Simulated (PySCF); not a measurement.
# C5H10NO at 2 levels of theory: results, times and hardware

C5H10NO (SMILES CC(=N)C(C)(C)[O-]) has 17 atoms, and is taken here with a charge of −1 and with spin multiplicity 1. A run at the ωB97X-D3(BJ)/ma-def2-SVP level (176 basis functions) took 21 s in PySCF, on 1 thread of an Arm Neoverse N1.

Neighbour distances include: C–O 1.33 Å, C–N 1.28 Å, C–C 1.52 to 1.59 Å, N–H 1.05 Å. Single points, computed with PySCF 2.14.0 (with in-house routines). Settings: ma-def2-SVP (176 functions); density fitting. Each one ran with 1 thread of an Arm Neoverse N1.

| Method | Energy (hartree) | HOMO–LUMO gap (eV) | Wall time |
| --- | --- | --- | --- |
| HF | −324.20571 | 8.93 | 4.7 s |
| ωB97X-D3(BJ) | −326.45051 | 7.59 | 21 s |

On like hardware and at like settings, ωB97X-D3(BJ) took about 4.4 times as long as HF.

Times are wall-clock times, each measured once on a host shared with other jobs, which makes it rough. The results hold for the settings shown, and need not be converged.
